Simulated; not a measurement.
# What HF and r²SCAN cost for BPNH7O

BPNH7O (SMILES [BH3-][PH+](N)O) has 11 atoms, and is taken here as neutral and with spin multiplicity 1. A run at the r²SCAN-D4/def2-SVP level (95 basis functions) took 1.4 s, on 2 threads of an Arm Neoverse V2. Every run below took under ten seconds.

Neighbour distances include: P–O 1.60 Å, P–N 1.69 Å, B–P 1.92 Å, P–H 1.40 Å. Single points, run with an electronic-structure code. Each run used 2 threads of an Arm Neoverse V2.

| Method | Basis | Energy (hartree) | Wall time | Notes |
| --- | --- | --- | --- | --- |
| r²SCAN-D4 | def2-SVP (95 functions) | −500.05606 | 1.4 s | no search from other starts |
| HF | STO-3G (31 functions) | −492.90743 | 0.10 s |  |

No cost ratio is given, since the runs differ in settings.

The r²SCAN-D4/def2-SVP run was launched with `dft run input.yaml --threads 2 --pin off --max-ram 4350MiB --events-out events.jsonl --progress --plain --runs-dir runs`.

Times are wall-clock times, each measured once on a shared host, where other jobs can slow it. The program was a development build of December 2026, and later builds may differ in speed. Unless noted, its times include a search for a lower state from other starts. The results hold for the settings shown, and need not be converged.
